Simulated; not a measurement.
What PBE and r²SCAN cost for SrAu5

The system is a crystal of composition SrAu5. A relaxation of cell and atoms at the r²SCAN level (6 atoms, 12×12×8 k mesh) finished in 4.4 min, on 1 thread of an Intel Xeon Platinum 8259CL (Cascade Lake). Every run below took under five minutes.

Starting cell: 6 atoms, space group P6/mmm, edges of 5.662, 5.662 and 4.621 Å, angles of 90°, 90° and 120°, 21.38 Å³ per atom. Relaxations of cell and atoms, computed with an electronic-structure code. Settings: no spin polarisation.

Method  Basis        k mesh   Relaxed volume (Å³/atom)  Gap (eV)  Wall time  Hardware
PBE     PAW, 420 eV  9×9×8    21.89                     none      2.0 min    1 thread, Arm Neoverse V2
r²SCAN  PAW, 500 eV  12×12×8  21.31                     none      4.4 min    1 thread, Intel Xeon Platinum 8259CL (Cascade Lake)

No ratio is drawn from the two times, since the runs differ in hardware and settings.

The r²SCAN run was launched with:
    dft run input.yaml --threads 1 --pin off --max-ram 2560MiB --backend cpu --events-out ev --progress --plain --runs-dir out

Times are wall-clock times, each measured once on a shared host, where other jobs can slow it. The times of the program are those of a development build of December 2026. Results belong to these settings; their convergence is not shown here.
